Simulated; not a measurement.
# How long does r²SCAN take for C4H6BClSi?

C4H6BClSi (SMILES [SiH3]B1C=CC=C1Cl) has 13 atoms, and is taken here as neutral and with spin multiplicity 1. A run at the r²SCAN-D4/def2-SVP level (136 basis functions) needed 5.7 s, on 2 threads of an Intel Xeon at 2.5 GHz (Skylake/Cascade Lake). Every run below took under ten seconds.

Neighbour distances include: C–Cl 1.72 Å, B–Si 1.96 Å, C–C 1.34 to 1.48 Å, B–C 1.56 to 1.59 Å. Single points, run with an electronic-structure code. Hardware for each run: 2 threads of an Intel Xeon at 2.5 GHz (Skylake/Cascade Lake).
- r²SCAN-D4 (def2-SVP, 136 functions; no search from other starts): 5.7 s; energy −929.96604 hartree, HOMO–LUMO gap 1.45 eV
- HF (STO-3G, 49 functions): 1.1 s; energy −917.59835 hartree

No ratio is drawn from the two times, since the runs differ in settings.

The r²SCAN-D4/def2-SVP run was launched with `dft run input.yaml --threads 2 --pin off --max-ram 5220MiB --events-out events.jsonl --progress --plain --runs-dir runs`.

Each time is the wall time of a single run on a shared host, where other jobs can slow it. The program was a development build of December 2026, and later builds may differ in speed. Unless noted, its times include a search for a lower state from other starts. The results hold for the settings shown, and need not be converged.
